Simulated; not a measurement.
# How long does CCSD(T) take for C3H2FNO2?

C3H2FNO2 (SMILES N#CC(F)C(=O)O) has 9 atoms, and is taken here as neutral and with spin multiplicity 1. A run at the CCSD(T)/def2-SVP level (108 basis functions) took 13 s, on 2 threads of an Intel Xeon. Every run below took under a minute.

Neighbour distances include: C–F 1.37 Å, C–O 1.21 to 1.35 Å, C–N 1.17 Å, C–C 1.47 to 1.55 Å. Single points, run with an electronic-structure code. Hardware for each run: 2 threads of an Intel Xeon.
- MP2 (def2-TZVPP, 245 functions; 7 frozen orbitals): 8.1 s; energy −419.90023 hartree, correlation energy −1.36382 hartree
- CCSD(T) (def2-SVP, 108 functions; 7 frozen orbitals): 13 s; energy −419.17500 hartree, correlation energy −1.14363 hartree

No cost ratio is given, since the runs differ in settings.

Another geometry was used too. Neighbour distances include: C–F 1.37 Å, C–O 1.19 to 1.33 Å, C–N 1.14 Å, C–C 1.45 to 1.54 Å. Single point, run with an electronic-structure code. Settings: def2-SVP (108 functions); no search from other starts. r²SCAN-D4 took 1.3 s on 2 threads of an Intel Xeon. Result: energy −420.00736 hartree.

The CCSD(T)/def2-SVP run was launched with `dft run input.yaml --threads 2 --pin off --max-ram 4350MiB --events-out events.jsonl --progress --plain --runs-dir runs`.

Times are wall-clock times, each measured once on a host shared with other jobs, which makes it rough. The times of the program are those of a development build of December 2026. Unless noted, its times include a search for a lower state from other starts. The results hold for the settings shown, and need not be converged.
